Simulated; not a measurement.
# CHCdN at 4 levels of theory: results, times and hardware

CHCdN (SMILES [C-]#[N+][CdH]) has 4 atoms, and is taken here as neutral and with spin multiplicity 1. A geometry optimisation at the B2PLYP/def2-TZVPP level (132 basis functions) took 49 s, on 2 threads of an Intel Xeon at 2.5 GHz (Skylake/Cascade Lake). Every run below took under a minute.

Neighbour distances at the start: Cd–N 2.01 Å, C–N 1.17 Å, Cd–H 1.64 Å. Geometry optimisations, run with an electronic-structure code. Settings: def2-TZVPP (132 functions); core potential. Hardware for each run: 2 threads of an Intel Xeon at 2.5 GHz (Skylake/Cascade Lake).

| Method | Energy (hartree) | Dipole (D) | Wall time | Notes |
| --- | --- | --- | --- | --- |
| PBE-D4 | −261.10941 | 4.43 | 20 s |  |
| r²SCAN-D4 | −261.22167 | 4.43 | 22 s |  |
| B3LYP-D4 | −261.28358 | 4.47 | 16 s |  |
| B2PLYP | −261.06847 | – | 49 s | 2 frozen orbitals |

No ratio to PBE-D4 is drawn for r²SCAN-D4, B3LYP-D4 or B2PLYP, because of possibly different numbers of steps.

The B2PLYP run was launched with `dft run input.yaml --threads 2 --pin off --max-ram 5120MiB --backend cpu --events-out ev --progress --plain --runs-dir out`.

Each time is the wall time of a single run on a host shared with other jobs, which makes it rough. The times of the program are those of a development build of December 2026. Unless noted, its times include a search for a lower state from other starts. The results hold for the settings shown, and need not be converged.
